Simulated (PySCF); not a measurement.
# Timings for C9H20OSi: OPBE and PBE0

C9H20OSi (SMILES C[Si](C)(C)OC1CCCCC1) has 31 atoms, and is taken here as neutral and with spin multiplicity 1. An NMR calculation at the PBE0/6-31G* level (198 basis functions) finished in 43 s in PySCF, on 1 thread of an Arm Neoverse V2. Every run below took under five minutes.

Neighbour distances include: Si–O 1.63 Å, Si–C 1.90 to 1.91 Å, C–O 1.41 Å, C–C 1.53 Å. NMR calculations, computed with PySCF 2.14.0 (with in-house routines). Settings: 6-31G* (198 functions); density fitting. Hardware for each run: 1 thread of an Arm Neoverse V2.

| Method | Mean C shielding (ppm) | Mean H shielding (ppm) | HOMO–LUMO gap (eV) | Wall time |
| --- | --- | --- | --- | --- |
| OPBE | 170.8 | 31.35 | 7.31 | 69 s |
| PBE0 | 171.1 | 31.39 | 9.26 | 43 s |

At the same numerical settings on the same kind of machine, PBE0 took about 0.62 times as long as OPBE. A ratio under one can come from fewer iterations or a quieter host.

Each time is the wall time of a single run on a host shared with other jobs, which makes it rough. Results belong to these settings; their convergence is not shown here.
